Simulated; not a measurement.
# Timings for V2MoTe6: PBE, r²SCAN and more

The system is a crystal of composition V2MoTe6. A run at the r²SCAN level (9 atoms, 6×6×6 k mesh) took 15 min, on 1 thread of an Intel Xeon at 2.7 GHz.

Cell: 9 atoms, space group P-31m, edges of 6.182, 6.182 and 7.839 Å, angles of 90°, 90° and 120°, 28.83 Å³ per atom. Single points with forces, stress, bands on a path, DOS, Bader charges and populations, run with an electronic-structure code. Settings: a 6×6×6 k mesh; spin-polarised. Each one ran with 1 thread of an Intel Xeon at 2.7 GHz.
- PBE (plane waves to 420 eV with PAW; started from an earlier run): 6.3 min; no gap, pressure 0.0 GPa, largest force 0.002 eV/Å, net moment 0.74 μB
- PBEsol (plane waves to 420 eV with PAW): 9.6 min; no gap, pressure −3.2 GPa, largest force 0.329 eV/Å, net moment 0.66 μB
- r²SCAN (plane waves to 500 eV with PAW; also fields on a grid): 15 min; no gap, pressure 0.9 GPa, largest force 0.059 eV/Å, net moment 0.95 μB

No ratio to PBE is drawn for r²SCAN, since the runs differ in settings.

The r²SCAN run was launched with `dft run input.yaml --threads 1 --pin off --max-ram 2560MiB --backend cpu --events-out ev --progress --plain --runs-dir out`.

Times are wall-clock times, each measured once on a host shared with other jobs, which makes it rough. The program was a development build of December 2026, and later builds may differ in speed. With spin, its times can include a search for a lower state. Some runs may not have reached the lowest state. Results belong to these settings; their convergence is not shown here.
